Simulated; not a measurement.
Mo32S64F at 2 levels of theory: results, times and hardware

The system is a supercell of composition Mo32S64F. A run at the HSE06 level (97 atoms, 1×1×1 shifted k mesh) needed 71 s, on one NVIDIA H100 GPU and 4 threads of an AMD EPYC 7R13 (Zen 3).

Cell: 97 atoms, edges of 12.489, 12.489 and 12.083 Å, angles of 90°, 90° and 120°, 16.83 Å³ per atom. Single points with forces, computed with an electronic-structure code. Settings: a 1×1×1 shifted k mesh; spin-polarised; total moment held. Each run used one NVIDIA H100 GPU and 4 threads of an AMD EPYC 7R13 (Zen 3).

Method  Basis                         Gap (eV)  Largest force (eV/Å)  Net moment (μB)  Wall time
r²SCAN  PAW (an earlier set), 500 eV  0.05      0.216                 1.00             7.0 s
HSE06   PAW (an earlier set), 420 eV  0.21      0.559                 1.00             71 s

No ratio is drawn from the two times, since the runs differ in settings. At one k point in this cell, the results of HSE06 may be off.

Each time is the wall time of a single run on a shared host, where other jobs can slow it. Other jobs may have used the GPU too. The program was a development build of December 2026, and later builds may differ in speed. With spin, its times can include a search for a lower state. Gaps lie between the cell's highest filled and lowest empty level on the k mesh. The results hold for the settings shown, and need not be converged.
